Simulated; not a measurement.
# Timings for C2H4BFOSe: PBE, CCSD(T) and more

C2H4BFOSe (SMILES BC1OC1(F)[SeH]) has 10 atoms, and is taken here as neutral and with spin multiplicity 1. A run at the CCSD(T)/def2-TZVPP level (259 basis functions) finished in 7.3 min, on 4 threads of an Arm Neoverse V1. Every run below took under ten minutes.

Neighbour distances include: C–Se 1.94 Å, C–F 1.35 Å, C–O 1.35 to 1.48 Å, C–C 1.48 Å. Single points, computed with an electronic-structure code. Each one ran with 4 threads of an Arm Neoverse V1.

| Method | Basis | Energy (hartree) | Correlation energy (hartree) | HOMO–LUMO gap (eV) | Dipole (D) | Wall time | Notes |
| --- | --- | --- | --- | --- | --- | --- | --- |
| PBE-D4 | def2-TZVPP (259 functions) | −2679.46130 | – | 3.00 | 1.81 | 3.4 s | also forces |
| r²SCAN-D4 | def2-TZVPP (259 functions) | −2679.97736 | – | 3.57 | 1.91 | 7.0 s | also forces |
| PBE0-D4 | def2-TZVPP (259 functions) | −2679.54497 | – | 5.12 | – | 4.4 s |  |
| ωB97M-V | def2-TZVPP (259 functions) | −2679.90150 | – | 9.27 | 2.05 | 18 s | also forces |
| ωB97X-V | def2-TZVPP (259 functions) | −2679.82117 | – | 9.63 | – | 11 s |  |
| B2PLYP | def2-TZVPP (259 functions) | −2679.54852 | – | – | – | 9.0 s | 14 frozen orbitals |
| MP2 | def2-QZVPP (494 functions) | −2678.53174 | −1.54676 | – | – | 36 s | 14 frozen orbitals |
| CCSD(T) | def2-TZVPP (259 functions) | −2678.17320 | −1.24776 | – | – | 7.3 min | 14 frozen orbitals |

On like hardware and at like settings, r²SCAN-D4/def2-TZVPP took about 2.1 times as long as PBE-D4/def2-TZVPP, and ωB97M-V/def2-TZVPP about 5.1 times. No ratio to PBE-D4/def2-TZVPP is drawn for the other higher levels, since the runs differ in settings.

The CCSD(T)/def2-TZVPP run was launched with `dft run in.yaml --threads 4 --pin off --events-out ev --progress --plain --max-ram 10444MiB`.

Times are wall-clock times, each measured once on a host shared with other jobs, which makes it rough. The times of the program are those of a development build of December 2026. Unless noted, its times include a search for a lower state from other starts. The results hold for the settings shown, and need not be converged.
